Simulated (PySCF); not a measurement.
# The cost of calculations on C2DyO4

C2DyO4 has 7 atoms, and is taken here as neutral and with spin multiplicity 1. A run at the r²SCAN level (115 basis functions) took 11 s in PySCF, on 2 threads of an Intel Xeon Platinum 8375C (Ice Lake), building on an earlier run. Every run below took under a minute.

Neighbour distances: Dy–O 2.17 Å, Dy–C 3.05 Å, C–O 1.20 to 1.32 Å, C–C 1.58 Å. Single points with forces, computed with PySCF 2.14.0. Settings: Dy lcecp-0-SVP with ECP56, O def2-SVP, C def2-SVP (115 functions); density fitting; 10 f electrons in the core, outside the multiplicity; started from an earlier run. Each one ran with 2 threads of an Intel Xeon Platinum 8375C (Ice Lake).

| Method | Energy (hartree) | HOMO–LUMO gap (eV) | Dipole (D) | Wall time |
| --- | --- | --- | --- | --- |
| TPSS | −407.91752 | 1.64 | 13.71 | 12 s |
| r²SCAN | −407.69305 | 2.14 | 14.39 | 11 s |

No cost ratio is given, because of a start from an earlier run.

The r²SCAN run was launched with `OMP_NUM_THREADS=2 python run.py`.

Times are wall-clock times, each measured once on a host shared with other jobs, which makes it rough. The results hold for the settings shown, and need not be converged.
